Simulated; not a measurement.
SeS3 at 6 levels of theory: results, times and hardware

SeS3 has 4 atoms, and is taken here with a charge of −1 and with spin multiplicity 2. A run at the CCSD(T)/def2-SVPD level (122 basis functions) needed 35 s, on 2 threads of an Intel Xeon 6975P-C (Granite Rapids), building on an earlier run. Every run below took under a minute.

Neighbour distances: Se–S 2.11 Å, S–S 1.97 to 2.42 Å. Single points, run with an electronic-structure code. Settings: unrestricted; no search from other starts; started from an earlier run. Each one ran with 2 threads of an Intel Xeon 6975P-C (Granite Rapids).

Method      Basis                       Energy (hartree)  Correlation energy (hartree)  Wall time  Notes
PBE-D4      def2-TZVPD (195 functions)  −3595.42992       –                             3.6 s      also forces
r²SCAN-D4   def2-TZVPD (195 functions)  −3596.18701       –                             7.0 s
HF          def2-TZVPD (195 functions)  −3592.50828       –                             15 s
PBE0-D4     def2-TZVPD (195 functions)  −3595.57318       –                             7.5 s
r²SCAN0-D4  def2-TZVPD (195 functions)  −3596.14782       –                             12 s
CCSD(T)     def2-SVPD (122 functions)   −3592.54021       −0.73527                      35 s       24 frozen orbitals

No ratio to PBE-D4/def2-TZVPD is drawn for the higher levels, since the runs differ in settings. The highest filled level lies above zero in at least one run, where the extra charge is then held only by the finite basis. The T1 diagnostic reaches 0.049, so coupled cluster is less dependable here than usual.

The CCSD(T)/def2-SVPD run was launched with:
    dft run in.yaml --threads 2 --pin off --events-out ev --progress --plain --max-ram 4352MiB

Each time is the wall time of a single run on a shared host, where other jobs can slow it. The times of the program are those of a development build of December 2026. Results belong to these settings; their convergence is not shown here.
